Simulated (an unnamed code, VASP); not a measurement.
# Timings for PbSe2: PBE and r²SCAN

The system is a crystal of composition PbSe2. A run at the r²SCAN level (6 atoms, 4×4×6 k mesh) took 20 s in the unnamed code, on 2 threads of an Arm Neoverse V1.

Cell: 6 atoms, space group P4_2/mnm, edges of 6.623, 6.623 and 4.236 Å, angles of 90°, 30.97 Å³ per atom. Single points with forces, stress and bands on a path, run with the unnamed code. Settings: a 4×4×6 k mesh; no spin polarisation. Hardware for each run: 2 threads of an Arm Neoverse V1.

| Method | Basis | Gap (eV) | Pressure (GPa) | Largest force (eV/Å) | Wall time |
| --- | --- | --- | --- | --- | --- |
| PBE | PAW, 420 eV | none | 1.7 | 0.077 | 9.4 s |
| r²SCAN | PAW, 500 eV | none | 0.0 | 0.001 | 20 s |

No ratio is drawn from the two times, since the runs differ in settings.

Starting cell: 6 atoms, space group P4_2/mnm, edges of 6.546, 6.546 and 4.248 Å, angles of 90°, 30.34 Å³ per atom. Relaxation of cell and atoms, run with VASP 6.6.1. Settings: plane waves to 550 eV with PAW (Pb_d, Se); a 4×4×6 k mesh; no spin polarisation; r²SCAN+rVV10. Result: relaxed volume 30.53 Å³/atom, no gap.

The r²SCAN run was launched with `dft run input.yaml --threads 2 --pin off --max-ram 3686MiB --backend cpu --events-out ev --progress --plain --runs-dir out`.

Times are wall-clock times, each measured once on a shared host, where other jobs can slow it. The times of the unnamed code are those of a development build of December 2026. Results belong to these settings; their convergence is not shown here.
